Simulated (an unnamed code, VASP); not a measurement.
# The cost of calculations on Cu31

The system is a supercell of composition Cu31. A relaxation of the atoms at the r²SCAN level (31 atoms, 8×8×8 k mesh) finished in 6.2 min in the unnamed code, on 8 threads of an AMD EPYC 7R43 (Zen 3).

Starting cell: 31 atoms, edges of 7.157 Å, angles of 90°, 11.83 Å³ per atom. Relaxation of the atoms, run with the unnamed code. Settings: plane waves to 500 eV with PAW (an earlier set); an 8×8×8 k mesh; no spin polarisation. r²SCAN took 6.2 min on 8 threads of an AMD EPYC 7R43 (Zen 3). Result: no gap.

Another structure of this composition, at the start: 31 atoms, edges of 7.270 Å, angles of 90°, 12.39 Å³ per atom. Relaxation of the atoms, run with VASP 6.6.1. Settings: plane waves to 350 eV with PAW (Cu); a 5×5×5 k mesh; no spin polarisation; PBE. Result: no gap.

The r²SCAN run was launched with `dft run input.yaml --threads 8 --pin off --max-ram 16384MiB --backend cpu --events-out ev --progress --plain --runs-dir out`.

Times are wall-clock times, each measured once on a host shared with other jobs, which makes it rough. The times of the unnamed code are those of a development build of December 2026. The results hold for the settings shown, and need not be converged.
